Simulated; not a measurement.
What PBE and r²SCAN cost for Rb3ScF6

The system is a crystal of composition Rb3ScF6. A run at the r²SCAN level (20 atoms, 3×3×3 k mesh) took 46 s, on 1 thread of an Arm Neoverse V2. Every run below took under five minutes.

Cell: 20 atoms, space group P4/mnc, edges of 6.381, 6.381 and 9.428 Å, angles of 90°, 19.19 Å³ per atom. Single points with forces and stress, computed with an electronic-structure code. Settings: no spin polarisation.

Method  Basis        k mesh  Gap (eV)  Pressure (GPa)  Largest force (eV/Å)  Wall time  Hardware                    Notes
PBE     PAW, 420 eV  4×4×2   6.44      1.9             0.039                 31 s       1 thread, Arm Neoverse V1
PBEsol  PAW, 420 eV  4×4×4   6.31      −0.6            0.127                 69 s       4 threads, Arm Neoverse N1  also Bader charges and fields on a grid
r²SCAN  PAW, 500 eV  3×3×3   7.20      −0.2            0.113                 46 s       1 thread, Arm Neoverse V2   also populations, fields on a grid and field gradients

No ratio to PBE is drawn for r²SCAN, since the runs differ in hardware and settings.

The r²SCAN run was launched with:
    dft run input.yaml --threads 1 --pin off --max-ram 2560MiB --backend cpu --events-out ev --progress --plain --runs-dir out

Times are wall-clock times, each measured once on a host shared with other jobs, which makes it rough. The times of the program are those of a development build of December 2026. Gaps are read on the k mesh, which can miss the band edges. The results hold for the settings shown, and need not be converged.
